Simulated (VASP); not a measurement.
# CaGa2 at 2 levels of theory: results, times and hardware

The system is a crystal of composition CaGa2. A relaxation of cell and atoms at the r²SCAN level (6 atoms, 7×7×4 k mesh) took 38 min in VASP, with 1 MPI rank on an AMD EPYC (Zen 5).

Starting cell: 6 atoms, space group P6_3/mmc, edges of 4.443, 4.443 and 7.388 Å, angles of 90°, 90° and 120°, 21.05 Å³ per atom. Relaxations of cell and atoms, run with VASP 6.6.1. Settings: no spin polarisation.

| Method | Basis | k mesh | Relaxed volume (Å³/atom) | Gap (eV) | Wall time | Hardware |
| --- | --- | --- | --- | --- | --- | --- |
| LDA | PAW (Ca_sv, Ga_d), 600 eV | 5×5×3 | 19.56 | none | 16 min | 1 MPI rank, AMD EPYC 7R13 (Zen 3) |
| r²SCAN | PAW (Ca_sv, Ga_d), 550 eV | 7×7×4 | 21.03 | none | 38 min | 1 MPI rank, AMD EPYC (Zen 5) |

No ratio is drawn from the two times, since the runs differ in hardware and settings. The time of r²SCAN includes a first relaxation with PBE, which took 11 min.

Each step of the r²SCAN run was launched with `mpirun -np 1 vasp_std > vasp.out`.

Times are wall-clock times, each measured once on a host shared with other jobs, which makes it rough. The results hold for the settings shown, and need not be converged.
